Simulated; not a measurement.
# What HF and r²SCAN cost for GeSiH3ClF2

GeSiH3ClF2 (SMILES [F][GeH]([F])[SiH2]Cl) has 8 atoms, and is taken here as neutral and with spin multiplicity 1. A run at the r²SCAN-D4/def2-SVP level (111 basis functions) finished in 1.2 s, on 2 threads of an Intel Xeon 6975P-C (Granite Rapids). Every run below took under ten seconds.

Neighbour distances include: Ge–Si 2.39 Å, Ge–F 1.77 Å, Si–Cl 1.98 Å, Ge–H 1.53 Å. Single points, run with an electronic-structure code. Each run used 2 threads of an Intel Xeon 6975P-C (Granite Rapids).

| Method | Basis | Energy (hartree) | HOMO–LUMO gap (eV) | Wall time | Notes |
| --- | --- | --- | --- | --- | --- |
| r²SCAN-D4 | def2-SVP (111 functions) | −3027.49705 | 5.84 | 1.2 s | no search from other starts |
| HF | STO-3G (49 functions) | −2989.83472 | – | 0.20 s |  |

No cost ratio is given, since the runs differ in settings.

The r²SCAN-D4/def2-SVP run was launched with `dft run input.yaml --threads 2 --pin off --max-ram 4350MiB --events-out events.jsonl --progress --plain --runs-dir runs`.

Each time is the wall time of a single run on a host shared with other jobs, which makes it rough. The times of the program are those of a development build of December 2026. Unless noted, its times include a search for a lower state from other starts. The results hold for the settings shown, and need not be converged.
